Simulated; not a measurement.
# CH3ClMgO at 3 levels of theory: results, times and hardware

CH3ClMgO (SMILES C[O][Mg][Cl]) has 7 atoms, and is taken here as neutral and with spin multiplicity 3, which need not be its ground state. A run at the r²SCAN0-D4/aug-pcseg-2 level (239 basis functions) finished in 3.0 min, on 4 threads of an Intel Xeon 6975P-C (Granite Rapids). Every run below took under five minutes.

Neighbour distances: Mg–Cl 2.35 Å, Mg–O 1.81 Å, C–O 1.35 Å, C–H 1.10 Å. Single points, computed with an electronic-structure code. Settings: unrestricted. Hardware for each run: 2 threads of an Arm Neoverse V2.

| Method | Basis | Energy (hartree) | Wall time | Notes |
| --- | --- | --- | --- | --- |
| r²SCAN-D4 | def2-SVP (79 functions) | −774.94662 | 7.2 s | no search from other starts |
| HF | STO-3G (31 functions) | −764.63835 | 0.82 s |  |

No ratio is drawn from the two times, since the runs differ in settings.

Another geometry was used too. Neighbour distances: Mg–Cl 2.18 Å, Mg–O 1.75 Å, C–O 1.38 Å, C–H 1.10 Å. Single point, computed with an electronic-structure code. Settings: aug-pcseg-2 (239 functions); unrestricted. r²SCAN0-D4 took 3.0 min on 4 threads of an Intel Xeon 6975P-C (Granite Rapids). Result: energy −775.27323 hartree.

The r²SCAN0-D4/aug-pcseg-2 run was launched with `dft run in.yaml --threads 4 --pin off --events-out ev --progress --plain --max-ram 10444MiB`.

Times are wall-clock times, each measured once on a host shared with other jobs, which makes it rough. The program was a development build of December 2026, and later builds may differ in speed. Unless noted, its times include a search for a lower state from other starts. Results belong to these settings; their convergence is not shown here.
